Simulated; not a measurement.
# Timings for CHAlCuP: r²SCAN, CCSD(T) and more

CHAlCuP (SMILES [Cu][Al]1[CH]=[P]1) has 5 atoms, and is taken here as neutral and with spin multiplicity 1. A run at the CCSD(T)/def2-TZVP level (156 basis functions) finished in 50 s, on 2 threads of an Arm Neoverse V1. Every run below took under a minute.

Neighbour distances include: Cu–Al 2.32 Å, Al–P 2.30 Å, C–P 1.76 Å, Al–C 1.93 Å. Single points, run with an electronic-structure code. Hardware for each run: 2 threads of an Arm Neoverse V1.

| Method | Basis | Energy (hartree) | Wall time | Notes |
| --- | --- | --- | --- | --- |
| r²SCAN-D4 | def2-SVP (86 functions) | −2262.42642 | 1.9 s | no search from other starts |
| HF | STO-3G (42 functions) | −2234.09154 | 1.6 s |  |

No ratio is drawn from the two times, since the runs differ in settings.

Another geometry was used too. Neighbour distances include: Cu–Al 2.23 Å, Al–P 2.28 Å, C–P 1.72 Å, Al–C 1.89 Å. Single point, computed with an electronic-structure code. Settings: def2-TZVP (156 functions). CCSD(T) (16 frozen orbitals) took 50 s on 2 threads of an Arm Neoverse V1. Result: energy −2261.03393 hartree, correlation energy −1.01213 hartree.

The CCSD(T)/def2-TZVP run was launched with `dft run input.yaml --threads 2 --pin off --max-ram 4350MiB --events-out events.jsonl --progress --plain --runs-dir runs`.

Times are wall-clock times, each measured once on a shared host, where other jobs can slow it. The times of the program are those of a development build of December 2026. Unless noted, its times include a search for a lower state from other starts. Results belong to these settings; their convergence is not shown here.
